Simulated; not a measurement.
# How long does HSE06 take for Mg30B2Se32?

The system is a supercell of composition Mg30B2Se32. A run at the HSE06 level (64 atoms, 1×1×1 shifted k mesh) took 62 s, on one NVIDIA GB300 GPU and 8 threads of an Arm Neoverse V2. Every run below took under five minutes.

Cell: 64 atoms, edges of 11.874 Å, angles of 90°, 26.16 Å³ per atom. Single point with forces, populations and analysis of states, computed with an electronic-structure code. Settings: plane waves to 420 eV with PAW; a 1×1×1 shifted k mesh; no spin polarisation; symmetry off. HSE06 took 62 s on one NVIDIA GB300 GPU and 8 threads of an Arm Neoverse V2. Result: gap 0.89 eV, largest force 0.274 eV/Å.

Starting cell: 64 atoms, edges of 11.874 Å, angles of 90°, 26.16 Å³ per atom. Its atoms' positions may differ from those above. Relaxation of the atoms, run with an electronic-structure code. Further output: populations. Settings: plane waves to 420 eV with PAW; a 1×1×1 shifted k mesh; no spin polarisation; symmetry off. PBEsol took 11 s on one NVIDIA GB300 GPU and 8 threads of an Arm Neoverse V2. Result: gap 0.38 eV.

The HSE06 run was launched with `dft run in.yaml --threads 8 --pin off --max-ram 118750MiB --runs-dir r --events-out ev --progress --plain --backend cuda --devices 0,`.

Each time is the wall time of a single run on a host shared with other jobs, which makes it rough. Other jobs may have used the GPU too. The times of the program are those of a development build of December 2026. Gaps lie between the cell's highest filled and lowest empty level on the k mesh. Results belong to these settings; their convergence is not shown here.
